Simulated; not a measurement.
How long does PBE-QIDH take for InSi20H32?

InSi20H32 has 53 atoms, and is taken here with a charge of +1 and with spin multiplicity 3, which need not be its ground state. A run at the PBE-QIDH/def2-SVP level (546 basis functions) finished in 29 s, on one NVIDIA H100 GPU and 2 threads of an AMD EPYC 7R13 (Zen 3), building on an earlier run.

Neighbour distances: In–Si 2.57 to 2.65 Å, Si–Si 2.35 to 2.37 Å, Si–H 1.50 to 1.52 Å. Single points, run with an electronic-structure code. Settings: def2-SVP (546 functions); unrestricted; no search from other starts; density fitting; core potential. Each run used one NVIDIA H100 GPU and 2 threads of an AMD EPYC 7R13 (Zen 3).

Method    Energy (hartree)  Wall time  Notes
PBE-D4    −5994.37344       18 s       started from an earlier run
PBE0-D4   −5994.96284       24 s
PBE-QIDH  −5992.66457       29 s       104 frozen orbitals; started from an earlier run

No ratio to PBE-D4 is drawn for PBE0-D4 or PBE-QIDH, because of different settings or a start from an earlier run.

The PBE-QIDH run was launched with:
    dft run in.yaml --threads 2 --pin off --events-out ev --progress --plain --max-ram 32768MiB --backend cuda --devices 0, --max-vram 18GiB

Times are wall-clock times, each measured once on a host shared with other jobs, which makes it rough. Other jobs may have used the GPU too. The program was a development build of December 2026, and later builds may differ in speed. The results hold for the settings shown, and need not be converged.
